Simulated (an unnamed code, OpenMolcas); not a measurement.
# C3H3O: results and run times by method

C3H3O (SMILES [CH2]C=C=O) has 7 atoms, and is taken here as neutral and with spin multiplicity 2. A run at the MP2/def2-TZVPP level (166 basis functions) finished in 4.5 s in the unnamed code, on 1 thread of an Arm Neoverse V2.

Neighbour distances: C–O 1.18 Å, C–C 1.36 to 1.42 Å, C–H 1.10 Å. Single points, computed with the unnamed code. Settings: unrestricted. Hardware for each run: 1 thread of an Arm Neoverse V2.

| Method | Basis | Energy (hartree) | Correlation energy (hartree) | Dipole (D) | Wall time | Notes |
| --- | --- | --- | --- | --- | --- | --- |
| PBE0 | def2-TZVPD (178 functions) | −191.11548 | – | 1.34 | 9.3 s | also forces |
| MP2 | def2-TZVPP (166 functions) | −190.88693 | −0.66980 | – | 4.5 s | 4 frozen orbitals |
| CCSD(T) | def2-SVP (71 functions) | −190.59330 | −0.59790 | – | 10 s | 4 frozen orbitals |

No ratio to PBE0/def2-TZVPD is drawn for MP2/def2-TZVPP or CCSD(T)/def2-SVP, since the runs differ in settings.

Another geometry was used too. Neighbour distances: C–O 1.17 Å, C–C 1.33 to 1.39 Å, C–H 1.07 to 1.08 Å. Single points with forces, computed with OpenMolcas 26.06. Settings: unrestricted. Each run used 1 thread of an Arm Neoverse V2.

| Method | Basis | Energy (hartree) | Dipole (D) |
| --- | --- | --- | --- |
| PBE | 6-31G** (71 functions) | −191.03162 | 1.09 |
| HF | def2-SVP (71 functions) | −189.99678 | 1.99 |
| PBE0 | def2-SVP (71 functions) | −190.89958 | 1.21 |

The MP2/def2-TZVPP run was launched with `dft run input.yaml --threads 1 --pin off --max-ram 2610MiB --events-out events.jsonl --progress --plain --runs-dir runs`.

Each time is the wall time of a single run on a shared host, where other jobs can slow it. The times of the unnamed code are those of a development build of December 2026. Unless noted, its times include a search for a lower state from other starts. The results hold for the settings shown, and need not be converged.
